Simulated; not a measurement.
# HgCdC4N4Se4: results and run times by method

The system is a crystal of composition HgCdC4N4Se4. A run at the r²SCAN level (14 atoms, 7×7×7 k mesh) finished in 6.1 min, on 1 thread of an Arm Neoverse V2.

Starting cell: 14 atoms, space group I-4, edges of 8.541 Å, angles of 94°, 94° and 149.4°, 21.87 Å³ per atom. Relaxation of the atoms, computed with an electronic-structure code. Further output: populations and field gradients. Settings: plane waves to 420 eV with PAW; a 7×7×7 k mesh; no spin polarisation. PBE took 11 min on 1 thread of an Arm Neoverse V2. Result: gap 2.21 eV.

Cell: 14 atoms, space group I-4, edges of 8.541 Å, angles of 94°, 94° and 149.4°, 21.87 Å³ per atom. Single point with forces, stress, populations and field gradients, computed with an electronic-structure code. Settings: plane waves to 500 eV with PAW; a 7×7×7 k mesh; no spin polarisation. r²SCAN took 6.1 min on 1 thread of an Arm Neoverse V2. Result: gap 2.53 eV, pressure −0.6 GPa, largest force 0.878 eV/Å.

The forces show that the atoms are well away from equilibrium.

The r²SCAN run was launched with `dft run input.yaml --threads 1 --pin off --max-ram 3072MiB --backend cpu --events-out ev --progress --plain --runs-dir out`.

Each time is the wall time of a single run on a host shared with other jobs, which makes it rough. The times of the program are those of a development build of December 2026. Gaps are read on the k mesh, which can miss the band edges. Results belong to these settings; their convergence is not shown here.
